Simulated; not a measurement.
# How long does PBE0 take for C2H4AlN?

C2H4AlN has 8 atoms, and is taken here as neutral and with spin multiplicity 1. A geometry optimisation at the PBE0-D4/def2-TZVP level (154 basis functions) finished in 66 s, on 2 threads of an Arm Neoverse V1. Every run below took under five minutes.

Neighbour distances at the start include: Al–C 2.41 Å, C–N 1.22 Å, C–C 1.36 Å, Al–H 1.68 Å. Geometry optimisation, computed with an electronic-structure code. Settings: def2-TZVP (154 functions). PBE0-D4 took 66 s on 2 threads of an Arm Neoverse V1. Result: energy −375.47997 hartree, dipole 4.00 D.

Neighbour distances at the start include: Al–C 1.92 Å, C–N 1.21 Å, C–C 1.31 Å, Al–H 1.58 Å. Geometry optimisation, run with an electronic-structure code. Settings: def2-SVP (80 functions). PBE-D4 took 22 s on 2 threads of an Arm Neoverse V1. Result: energy −375.22144 hartree, dipole 4.42 D.

The PBE0-D4/def2-TZVP run was launched with `dft run in.yaml --threads 2 --pin off --events-out ev --progress --plain --max-ram 4352MiB`.

Each time is the wall time of a single run on a host shared with other jobs, which makes it rough. The times of the program are those of a development build of December 2026. Unless noted, its times include a search for a lower state from other starts. The results hold for the settings shown, and need not be converged.
